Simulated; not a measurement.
# As2P: results and run times by method

As2P has 3 atoms, and is taken here as neutral and with spin multiplicity 2. A run at the CCSD(T)/def2-TZVPP level (138 basis functions) needed 62 s, on 4 threads of an Arm Neoverse V2, building on an earlier run. Every run below took under five minutes.

Neighbour distances: As–P 2.06 Å. Single points, computed with an electronic-structure code. Settings: unrestricted; no search from other starts; started from an earlier run. Each one ran with 4 threads of an Arm Neoverse V2.
- PBE-D4 (def2-TZVP, 133 functions; also forces): 7.0 s; energy −4812.27370 hartree
- r²SCAN-D4 (def2-TZVP, 133 functions): 19 s; energy −4813.04646 hartree
- PBE0-D4 (def2-TZVP, 133 functions): 12 s; energy −4812.41387 hartree
- r²SCANh-D4 (def2-TZVP, 133 functions): 30 s; energy −4813.02941 hartree
- ωB97X-V (def2-TZVP, 133 functions): 43 s; energy −4812.58986 hartree
- CCSD(T) (def2-TZVPP, 138 functions; 23 frozen orbitals): 62 s; energy −4809.78854 hartree, correlation energy −0.67105 hartree

No ratio to PBE-D4/def2-TZVP is drawn for the higher levels, since the runs differ in settings. ⟨S²⟩ of the unrestricted determinant reaches 1.46, against 0.75 for a pure spin state. The T1 diagnostic reaches 0.048, so coupled cluster is less dependable here than usual.

The CCSD(T)/def2-TZVPP run was launched with `dft run in.yaml --threads 4 --pin off --events-out ev --progress --plain --max-ram 3916MiB`.

Times are wall-clock times, each measured once on a host shared with other jobs, which makes it rough. The program was a development build of December 2026, and later builds may differ in speed. The results hold for the settings shown, and need not be converged.
